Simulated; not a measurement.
# Tl2Br3 at 8 levels of theory: results, times and hardware

Tl2Br3 has 5 atoms, and is taken here as neutral and with spin multiplicity 2. A run at the RPA@PBE/def2-TZVP level (244 basis functions) took 25 s, on 4 threads of an Arm Neoverse V1, building on an earlier run. Every run below took under a minute.

Neighbour distances: Tl–Tl 3.60 Å, Tl–Br 2.74 to 3.13 Å. Single points, run with an electronic-structure code. Settings: def2-TZVP (244 functions); unrestricted; no search from other starts; core potential; started from an earlier run. Hardware for each run: 4 threads of an Arm Neoverse V1.

| Method | Energy (hartree) | Correlation energy (hartree) | Dipole (D) | Wall time | Notes |
| --- | --- | --- | --- | --- | --- |
| PBE-D4 | −8066.62938 | – | 1.31 | 12 s | also forces |
| revPBE-D4 | −8067.22126 | – | – | 11 s |  |
| r²SCAN-D4 | −8067.82750 | – | – | 26 s |  |
| HF | −8060.46965 | – | – | 16 s |  |
| HSE06-D4 | −8066.82735 | – | – | 19 s |  |
| PBE0-D4 | −8066.81466 | – | – | 21 s |  |
| MP2 | −8062.02830 | −1.55865 | – | 22 s | 35 frozen orbitals |
| RPA@PBE | −8062.51054 | −2.13962 | – | 25 s | 35 frozen orbitals |

No ratio to PBE-D4 is drawn for the higher levels, since the runs differ in settings.

The RPA@PBE run was launched with `dft run in.yaml --threads 4 --pin off --events-out ev --progress --plain --max-ram 4787MiB`.

Times are wall-clock times, each measured once on a host shared with other jobs, which makes it rough. The program was a development build of December 2026, and later builds may differ in speed. The results hold for the settings shown, and need not be converged.
